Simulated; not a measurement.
# What PBE and full CI cost for GaAlH

GaAlH has 3 atoms, and is taken here as neutral and with spin multiplicity 2. A run at the full CI/6-31G level (44 basis functions) took 1.7 min, on 1 thread of an Arm Neoverse V2. Every run below took under five minutes.

Neighbour distances: Ga–Al 2.31 Å, Ga–H 1.56 Å. Single points, run with an electronic-structure code. Settings: 6-31G (44 functions).

| Method | Energy (hartree) | Correlation energy (hartree) | Dipole (D) | Wall time | Hardware | Notes |
| --- | --- | --- | --- | --- | --- | --- |
| PBE | −2166.99126 | – | – | 7.0 s | 1 thread, Arm Neoverse V2 | unrestricted |
| B97M-V | −2166.99253 | – | – | 33 s | 1 thread, Arm Neoverse V2 | unrestricted |
| r²SCAN | −2167.37436 | – | 0.89 | 19 s | 1 thread, Arm Neoverse V2 | unrestricted; also forces |
| HF | −2165.32025 | – | – | 2.1 s | 1 thread, Arm Neoverse V2 | unrestricted |
| B3LYP | −2167.49914 | – | – | 5.5 s | 1 thread, Arm Neoverse V2 | unrestricted |
| PBE0 | −2167.06004 | – | 1.12 | 6.0 s | 1 thread, Arm Neoverse V2 | unrestricted; also forces |
| ωB97X-V | −2167.19403 | – | – | 9.0 s | 1 thread, Arm Neoverse V2 | unrestricted |
| B2PLYP | −2166.87819 | – | – | 5.5 s | 1 thread, Arm Neoverse V2 | 19 frozen orbitals; unrestricted |
| MP2 | −2165.53818 | −0.21793 | – | 4.8 s | 1 thread, Arm Neoverse V1 | 14 frozen orbitals; unrestricted; also forces |
| RPA@PBE | −2165.43544 | −0.13795 | – | 11 s | 1 thread, Arm Neoverse V2 | 19 frozen orbitals; unrestricted |
| FIC-NEVPT4(SD)(7,7) | −2165.39137 | – | – | 9.5 s | 1 thread, Arm Neoverse V1 | frozen core; restricted open-shell |
| CCSD(T) | −2165.39409 | −0.07384 | – | 15 s | 1 thread, Arm Neoverse V2 | 19 frozen orbitals; unrestricted; also forces |
| CCSDT(Q) | −2165.39527 | −0.07501 | – | 19 s | 1 thread, Arm Neoverse V2 | 19 frozen orbitals; unrestricted |
| full CI | −2165.39525 | – | – | 1.7 min | 1 thread, Arm Neoverse V2 | 19 frozen orbitals; restricted open-shell |

No ratio to PBE is drawn for the higher levels, because of different hardware or settings or searches for a lower state. ⟨S²⟩ of the unrestricted determinant reaches 1.32, against 0.75 for a pure spin state. CCSDT(Q) lies 1.18 millihartree below CCSD(T). The T1 diagnostic reaches 0.089, so coupled cluster is less dependable here than usual.

The full CI run was launched with `dft run in.yaml --threads 1 --pin off --events-out ev --progress --plain --max-ram 2393MiB`.

Times are wall-clock times, each measured once on a shared host, where other jobs can slow it. The program was a development build of December 2026, and later builds may differ in speed. Unless noted, its times include a search for a lower state from other starts. The results hold for the settings shown, and need not be converged.
